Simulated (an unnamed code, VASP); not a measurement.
LuTlTe3: PBEsol and r²SCAN

The system is a crystal of composition LuTlTe3. A relaxation of cell and atoms at the r²SCAN+rVV10 level (10 atoms, 4×4×4 k mesh) took 3.0 min in the unnamed code, on 4 threads of an Arm Neoverse V1.

Starting cell: 10 atoms, space group R-3, edges of 8.171 Å, angles of 54.2°, 33.37 Å³ per atom. Relaxation of cell and atoms, computed with the unnamed code. Settings: plane waves to 500 eV with PAW; a 4×4×4 k mesh; no spin polarisation. r²SCAN+rVV10 took 3.0 min on 4 threads of an Arm Neoverse V1. Result: relaxed volume 34.68 Å³/atom, gap 0.14 eV.

The cell is the same as at the start above. Single point with forces, stress and fields on a grid, computed with VASP 6.6.1. Settings: plane waves to 600 eV with PAW (Lu, Te, Tl_d); a 4×4×4 k mesh; no spin polarisation; PBEsol. Result: no gap, pressure 0.1 GPa, largest force 0.020 eV/Å.

The r²SCAN+rVV10 run was launched with:
    dft run input.yaml --threads 4 --pin off --max-ram 4608MiB --backend cpu --events-out ev --progress --plain --runs-dir out

Each time is the wall time of a single run on a host shared with other jobs, which makes it rough. The times of the unnamed code are those of a development build of December 2026. Gaps are read on the k mesh, which can miss the band edges. The results hold for the settings shown, and need not be converged.
